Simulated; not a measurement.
# The cost of calculations on BSnSiO

BSnSiO (SMILES O=[Si][B]=[Sn]) has 4 atoms, and is taken here as neutral and with spin multiplicity 2. A run at the r²SCAN-D4/def2-SVP level (72 basis functions) took 11 s, on 1 thread of an Intel Xeon 6975P-C (Granite Rapids).

Neighbour distances: B–Sn 2.10 Å, Si–O 1.51 Å, B–Si 1.84 Å. Single points, computed with an electronic-structure code. Settings: unrestricted. Each run used 1 thread of an Intel Xeon 6975P-C (Granite Rapids).
- r²SCAN-D4 (def2-SVP, 72 functions; no search from other starts; core potential): 11 s; energy −603.60225 hartree
- HF (STO-3G, 46 functions): 55 s; energy −6346.88611 hartree

No ratio is drawn from the two times, since the runs differ in settings. ⟨S²⟩ of the unrestricted determinant reaches 1.79, against 0.75 for a pure spin state.

The r²SCAN-D4/def2-SVP run was launched with `dft run input.yaml --threads 1 --pin off --max-ram 2610MiB --events-out events.jsonl --progress --plain --runs-dir runs`.

Times are wall-clock times, each measured once on a host shared with other jobs, which makes it rough. The times of the program are those of a development build of December 2026. Unless noted, its times include a search for a lower state from other starts. Results belong to these settings; their convergence is not shown here.
